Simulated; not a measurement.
# What r²SCAN and CCSD(T) cost for SiSO2

SiSO2 (SMILES O=S1#[Si]O1) has 4 atoms, and is taken here as neutral and with spin multiplicity 1. A run at the CCSD(T)/def2-TZVPP level (146 basis functions) took 67 s, on 1 thread of an AMD EPYC (Zen 3).

Neighbour distances: Si–S 2.27 Å, S–O 1.46 to 1.79 Å, Si–O 1.63 Å. Single points, run with an electronic-structure code. Hardware for each run: 1 thread of an AMD EPYC (Zen 3).

| Method | Basis | Energy (hartree) | Wall time | Notes |
| --- | --- | --- | --- | --- |
| r²SCAN-D4 | def2-SVP (64 functions) | −837.60696 | 3.3 s | no search from other starts |
| HF | STO-3G (28 functions) | −826.25220 | 0.76 s |  |

No cost ratio is given, since the runs differ in settings.

Another geometry was used too. Neighbour distances: Si–S 2.26 Å, S–O 1.49 to 1.81 Å, Si–O 1.66 Å. Single point, run with an electronic-structure code. Settings: def2-TZVPP (146 functions). CCSD(T) (12 frozen orbitals) took 67 s on 1 thread of an AMD EPYC (Zen 3). Result: energy −837.00970 hartree, correlation energy −0.80409 hartree.

The CCSD(T)/def2-TZVPP run was launched with `dft run input.yaml --threads 1 --pin off --max-ram 2610MiB --events-out events.jsonl --progress --plain --runs-dir runs`.

Each time is the wall time of a single run on a host shared with other jobs, which makes it rough. The times of the program are those of a development build of December 2026. Unless noted, its times include a search for a lower state from other starts. The results hold for the settings shown, and need not be converged.
